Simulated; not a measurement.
# What PBE and MP2 cost for Sn5F10

Sn5F10 has 15 atoms, and is taken here as neutral and with spin multiplicity 1. A run at the MP2/def2-SVP level (270 basis functions) needed 42 s, on 4 threads of an Arm Neoverse N1, building on an earlier run. Every run below took under a minute.

Neighbour distances: Sn–Sn 3.38 Å, Sn–F 2.13 to 2.44 Å. Single points, run with an electronic-structure code. Settings: def2-SVP (270 functions); no search from other starts; core potential; started from an earlier run. Hardware for each run: 4 threads of an Arm Neoverse N1.

| Method | Energy (hartree) | Correlation energy (hartree) | HOMO–LUMO gap (eV) | Dipole (D) | Wall time | Notes |
| --- | --- | --- | --- | --- | --- | --- |
| PBE-D4 | −2068.87281 | – | 4.05 | 0.75 | 16 s | also forces |
| r²SCAN-D4 | −2069.77668 | – | 4.51 | – | 29 s |  |
| PBE0-D4 | −2068.86004 | – | 5.91 | – | 26 s |  |
| MP2 | −2063.25104 | −2.37235 | – | – | 42 s | 30 frozen orbitals |

No ratio to PBE-D4 is drawn for r²SCAN-D4, PBE0-D4 or MP2, since the runs differ in settings.

The MP2 run was launched with `dft run in.yaml --threads 4 --pin off --events-out ev --progress --plain --max-ram 6963MiB`.

Times are wall-clock times, each measured once on a shared host, where other jobs can slow it. The program was a development build of December 2026, and later builds may differ in speed. Results belong to these settings; their convergence is not shown here.
